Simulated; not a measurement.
# The cost of calculations on C2H5LiO

C2H5LiO has 9 atoms, and is taken here as neutral and with spin multiplicity 1. A run at the r²SCAN-D4/def2-SVP level (76 basis functions) finished in 2.3 s, on 1 thread of an Arm Neoverse V2.

Neighbour distances: C–O 1.26 Å, C–C 1.51 Å, Li–O 1.65 Å, C–H 1.09 to 1.12 Å. No bond of normal length joins C2H3LiO, H and H, which come within 0.81 Å. Single points, computed with an electronic-structure code. Each one ran with 1 thread of an Arm Neoverse V2.
- r²SCAN-D4 (def2-SVP, 76 functions; no search from other starts): 2.3 s; energy −161.65394 hartree
- HF (STO-3G, 25 functions): 0.14 s; energy −158.76946 hartree

No ratio is drawn from the two times, since the runs differ in settings.

The r²SCAN-D4/def2-SVP run was launched with `dft run input.yaml --threads 1 --pin off --max-ram 2610MiB --events-out events.jsonl --progress --plain --runs-dir runs`.

Each time is the wall time of a single run on a shared host, where other jobs can slow it. The times of the program are those of a development build of December 2026. Unless noted, its times include a search for a lower state from other starts. The results hold for the settings shown, and need not be converged.
